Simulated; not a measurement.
# Cu4Br3 at 6 levels of theory: results, times and hardware

Cu4Br3 has 7 atoms, and is taken here with a charge of +1 and with spin multiplicity 5, which need not be its ground state. A run at the HSE06-D4/def2-SVP level (220 basis functions) finished in 21 s, on 4 threads of an Intel Xeon 6975P-C (Granite Rapids), building on an earlier run. Every run below took under a minute.

Neighbour distances: Cu–Br 2.35 to 2.42 Å, Cu–Cu 2.40 to 2.83 Å. Single points, run with an electronic-structure code. Settings: unrestricted; no search from other starts. Each run used 4 threads of an Intel Xeon 6975P-C (Granite Rapids).
- PBE-D4 (def2-SVP, 220 functions; started from an earlier run): 13 s; energy −14280.43358 hartree
- revPBE-D4 (def2-SVP, 220 functions; started from an earlier run): 14 s; energy −14281.51472 hartree
- r²SCAN-D4 (def2-SVP, 220 functions; started from an earlier run): 20 s; energy −14282.51171 hartree
- HF (STO-3G, 126 functions): 40 s; energy −14116.15129 hartree
- HSE06-D4 (def2-SVP, 220 functions; started from an earlier run): 21 s; energy −14280.68694 hartree
- PBE0-D4 (def2-SVP, 220 functions; started from an earlier run): 15 s; energy −14280.68378 hartree

No ratio to PBE-D4/def2-SVP is drawn for r²SCAN-D4/def2-SVP, HSE06-D4/def2-SVP or PBE0-D4/def2-SVP, because of a start from an earlier run. ⟨S²⟩ of the unrestricted determinant reaches 9.05, against 6.00 for a pure spin state.

The HSE06-D4/def2-SVP run was launched with `dft run in.yaml --threads 4 --pin off --events-out ev --progress --plain --max-ram 6963MiB`.

Times are wall-clock times, each measured once on a host shared with other jobs, which makes it rough. The program was a development build of December 2026, and later builds may differ in speed. Results belong to these settings; their convergence is not shown here.
